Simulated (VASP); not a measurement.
# SnGeP6 at 2 levels of theory: results, times and hardware

The system is a crystal of composition SnGeP6. A run at the r²SCAN level (16 atoms, 6×6×4 k mesh) needed 44 min in VASP, with 1 MPI rank on an Intel Xeon.

Cell: 16 atoms, space group P-3m1, edges of 7.016, 7.016 and 8.673 Å, angles of 90°, 90° and 120°, 23.11 Å³ per atom. Single points with forces and stress, computed with VASP 6.6.1. Settings: a 6×6×4 k mesh; no spin polarisation.
- PBE (plane waves to 500 eV with PAW (Ge_d, P, Sn_d)): 9.7 min with 1 MPI rank on an AMD EPYC (Zen 5); no gap, pressure −0.2 GPa, largest force 0.047 eV/Å
- r²SCAN (plane waves to 550 eV with PAW (Ge_d, P, Sn_d); also fields on a grid): 44 min with 1 MPI rank on an Intel Xeon; no gap, pressure −1.8 GPa, largest force 0.384 eV/Å

No ratio is drawn from the two times, since the runs differ in hardware and settings. The time of r²SCAN includes a first step with PBE, which took 11 min.

Each step of the r²SCAN run was launched with `mpirun -np 1 vasp_std > vasp.out`.

Each time is the wall time of a single run on a host shared with other jobs, which makes it rough. Results belong to these settings; their convergence is not shown here.
